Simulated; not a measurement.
# How long does r²SCAN take for In62SnP64?

The system is a supercell of composition In62SnP64 with a charge of −1 per cell. A run at the r²SCAN level (127 atoms, 2×2×2 shifted k mesh) finished in 46 s, on one NVIDIA H100 GPU and 4 threads of an AMD EPYC 7R13 (Zen 3). Every run below took under a minute.

Cell: 127 atoms, edges of 16.711 Å, angles of 60°, 25.98 Å³ per atom. Single points with forces, computed with an electronic-structure code. Settings: spin-polarised; total moment held. Each run used one NVIDIA H100 GPU and 4 threads of an AMD EPYC 7R13 (Zen 3).
- PBE (plane waves to 420 eV with PAW (an earlier set); 1×1×1 mesh; started from an earlier run): 8.3 s; gap 0.06 eV, largest force 0.224 eV/Å, net moment 1.00 μB
- r²SCAN (plane waves to 500 eV with PAW (an earlier set); 2×2×2 shifted mesh): 46 s; no gap, largest force 0.354 eV/Å, net moment 1.00 μB

No cost ratio is given, since the runs differ in settings.

Times are wall-clock times, each measured once on a host shared with other jobs, which makes it rough. Other jobs may have used the GPU too. The program was a development build of December 2026, and later builds may differ in speed. With spin, its times can include a search for a lower state. Gaps lie between the cell's highest filled and lowest empty level on the k mesh. Results belong to these settings; their convergence is not shown here.
